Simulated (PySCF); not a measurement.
# The cost of calculations on BiCl

BiCl has 2 atoms, and is taken here with a charge of +2 and with spin multiplicity 1. A run at the M06-L level (44 basis functions) finished in 0.90 s in PySCF, on 2 threads of an Arm Neoverse V2, building on an earlier run. Every run below took under ten seconds.

Neighbour distances: Bi–Cl 2.33 Å. Single points with forces, computed with PySCF 2.14.0. Settings: Bi def2-SVP with ECP60, Cl def2-SVP (44 functions); density fitting; started from an earlier run. Hardware for each run: 2 threads of an Arm Neoverse V2.
- BP86: 0.70 s; energy −674.05983 hartree, HOMO–LUMO gap 3.17 eV
- PBE: 0.80 s; energy −673.70975 hartree, HOMO–LUMO gap 3.19 eV
- M06-L: 0.90 s; energy −674.00972 hartree, HOMO–LUMO gap 3.50 eV

No ratio to PBE is drawn for M06-L, because of a start from an earlier run.

The M06-L run was launched with `OMP_NUM_THREADS=2 python run.py`.

Each time is the wall time of a single run on a shared host, where other jobs can slow it. Results belong to these settings; their convergence is not shown here.
